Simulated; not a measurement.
# C4H5GaN2 at 2 levels of theory: results, times and hardware

C4H5GaN2 (SMILES [CH3][Ga]([C]#N)[CH2]C#N) has 12 atoms, and is taken here as neutral and with spin multiplicity 3, which need not be its ground state. A run at the PBE0/def2-SVPD level (198 basis functions) needed 47 s, on 2 threads of an Intel Xeon at 2.5 GHz (Skylake/Cascade Lake). Every run below took under a minute.

Neighbour distances: Ga–C 1.94 to 1.99 Å, C–N 1.17 Å, C–C 1.44 Å, C–H 1.10 Å. Single point, run with an electronic-structure code. Settings: def2-SVPD (198 functions); unrestricted. PBE0 took 47 s on 2 threads of an Intel Xeon at 2.5 GHz (Skylake/Cascade Lake). Result: energy −2188.59922 hartree.

Another geometry was used too. Neighbour distances: Ga–C 2.02 to 2.08 Å, C–N 1.15 Å, C–C 1.42 Å, C–H 1.09 to 1.10 Å. Single point, run with an electronic-structure code. Settings: def2-SVP (141 functions); unrestricted; no search from other starts. r²SCAN-D4 took 18 s on 2 threads of an Intel Xeon at 2.5 GHz (Skylake/Cascade Lake). Result: energy −2188.99837 hartree.

The PBE0/def2-SVPD run was launched with `dft run input.yaml --threads 2 --pin off --max-ram 5220MiB --events-out events.jsonl --progress --plain --runs-dir runs`.

Times are wall-clock times, each measured once on a host shared with other jobs, which makes it rough. The times of the program are those of a development build of December 2026. Unless noted, its times include a search for a lower state from other starts. Results belong to these settings; their convergence is not shown here.
